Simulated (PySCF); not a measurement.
# What KT3 and PBE0 cost for C3F6O

C3F6O (SMILES O=C(C(F)(F)F)C(F)(F)F) has 10 atoms, and is taken here as neutral and with spin multiplicity 1. An NMR calculation at the PBE0/pcSseg-2 level (360 basis functions) finished in 51 s in PySCF, on 1 thread of an Arm Neoverse V2.

Neighbour distances: C–F 1.32 to 1.33 Å, C–O 1.19 Å, C–C 1.55 Å. NMR calculations, run with PySCF 2.14.0 (with in-house routines). Settings: pcSseg-2 (360 functions); density fitting. Each run used 1 thread of an Arm Neoverse V2.
- KT3: 64 s; mean C shielding 40.7 ppm, HOMO–LUMO gap 3.85 eV
- B97-2: 50 s; mean C shielding 39.5 ppm, HOMO–LUMO gap 6.08 eV
- PBE0 (also field gradients): 51 s; mean C shielding 38.2 ppm, HOMO–LUMO gap 6.45 eV
- ωB97X-D: 68 s; mean C shielding 37.9 ppm, HOMO–LUMO gap 10.29 eV

With matching settings and hardware, ωB97X-D took about 1.1 times as long as KT3. No ratio to KT3 is drawn for PBE0, since the runs differ in settings.

Each time is the wall time of a single run on a host shared with other jobs, which makes it rough. Results belong to these settings; their convergence is not shown here.
